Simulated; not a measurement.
# C4H5NS2 at 2 levels of theory: results, times and hardware

C4H5NS2 (SMILES Nc1ccsc1S) has 12 atoms, and is taken here as neutral and with spin multiplicity 3, which need not be its ground state. A run at the PBE0/def2-SVPD level (194 basis functions) took 25 s, on 2 threads of an Arm Neoverse V1.

Neighbour distances include: C–S 1.71 to 1.75 Å, C–N 1.37 Å, C–C 1.37 to 1.43 Å, S–H 1.36 Å. Single point, computed with an electronic-structure code. Settings: def2-SVPD (194 functions); unrestricted. PBE0 took 25 s on 2 threads of an Arm Neoverse V1. Result: energy −1005.54308 hartree.

Another geometry was used too. Neighbour distances include: C–S 1.72 to 1.76 Å, C–N 1.38 Å, C–C 1.35 to 1.42 Å, S–H 1.33 Å. Single point, run with an electronic-structure code. Settings: def2-SVP (131 functions); unrestricted; no search from other starts. r²SCAN-D4 took 10 s on 2 threads of an Arm Neoverse V1. Result: energy −1005.86738 hartree.

The PBE0/def2-SVPD run was launched with `dft run input.yaml --threads 2 --pin off --max-ram 5220MiB --events-out events.jsonl --progress --plain --runs-dir runs`.

Times are wall-clock times, each measured once on a host shared with other jobs, which makes it rough. The program was a development build of December 2026, and later builds may differ in speed. Unless noted, its times include a search for a lower state from other starts. Results belong to these settings; their convergence is not shown here.
